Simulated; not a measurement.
# The cost of calculations on C3FN3Sn

C3FN3Sn has 8 atoms, and is taken here with a charge of +1 and with spin multiplicity 2. A run at the B3LYP-D3(BJ)-ATM/def2-SVP level (124 basis functions) needed 56 s, on 4 threads of an Arm Neoverse V1. Every run below took under five minutes.

Neighbour distances: Sn–F 1.89 Å, Sn–C 2.07 Å, C–N 1.15 Å. Single point with forces, run with an electronic-structure code. Settings: def2-SVP (124 functions); unrestricted; core potential. B3LYP-D3(BJ)-ATM took 56 s on 4 threads of an Arm Neoverse V1. Result: energy −591.97260 hartree.

Another geometry was used too. Neighbour distances: Sn–F 1.74 Å, Sn–C 1.91 to 2.22 Å, C–N 0.93 to 1.40 Å. The geometry need not be a minimum. Single point, run with an electronic-structure code. Settings: def2-mTZVPP (189 functions); restricted open-shell; core potential. r²SCAN50-D3(BJ)-ATM took 67 s on 4 threads of an Arm Neoverse V1. Result: energy −591.59799 hartree.

The B3LYP-D3(BJ)-ATM/def2-SVP run was launched with `dft run in.yaml --threads 4 --pin off --events-out ev --progress --plain --max-ram 11315MiB`.

Times are wall-clock times, each measured once on a host shared with other jobs, which makes it rough. The program was a development build of December 2026, and later builds may differ in speed. Unless noted, its times include a search for a lower state from other starts. The results hold for the settings shown, and need not be converged.
